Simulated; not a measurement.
C2H3LiOZn: results and run times by method

C2H3LiOZn has 8 atoms, and is taken here as neutral and with spin multiplicity 1. A run at the CCSD(T)/def2-SVP level (97 basis functions) finished in 8.4 s, on 1 thread of an AMD EPYC 9R45 (Zen 5). Every run below took under ten seconds.

Neighbour distances include: Zn–C 2.42 Å, Li–Zn 2.43 Å, C–O 1.30 Å, C–C 1.38 Å. Single points, run with an electronic-structure code. Each run used 1 thread of an AMD EPYC 9R45 (Zen 5).

Method   Basis                       Energy (hartree)  Correlation energy (hartree)  HOMO–LUMO gap (eV)  Dipole (D)  Wall time  Notes
PBE0     def2-TZVPD (209 functions)  −1939.79166       –                             4.16                2.42        5.1 s      also forces
MP2      def2-TZVPP (218 functions)  −1939.10568       −1.44267                      –                   –           3.9 s      8 frozen orbitals
CCSD(T)  def2-SVP (97 functions)     −1938.09621       −0.86227                      –                   –           8.4 s      8 frozen orbitals

No ratio to PBE0/def2-TZVPD is drawn for MP2/def2-TZVPP or CCSD(T)/def2-SVP, since the runs differ in settings.

The CCSD(T)/def2-SVP run was launched with:
    dft run input.yaml --threads 1 --pin off --max-ram 2610MiB --events-out events.jsonl --progress --plain --runs-dir runs

Each time is the wall time of a single run on a host shared with other jobs, which makes it rough. The times of the program are those of a development build of December 2026. Unless noted, its times include a search for a lower state from other starts. The results hold for the settings shown, and need not be converged.
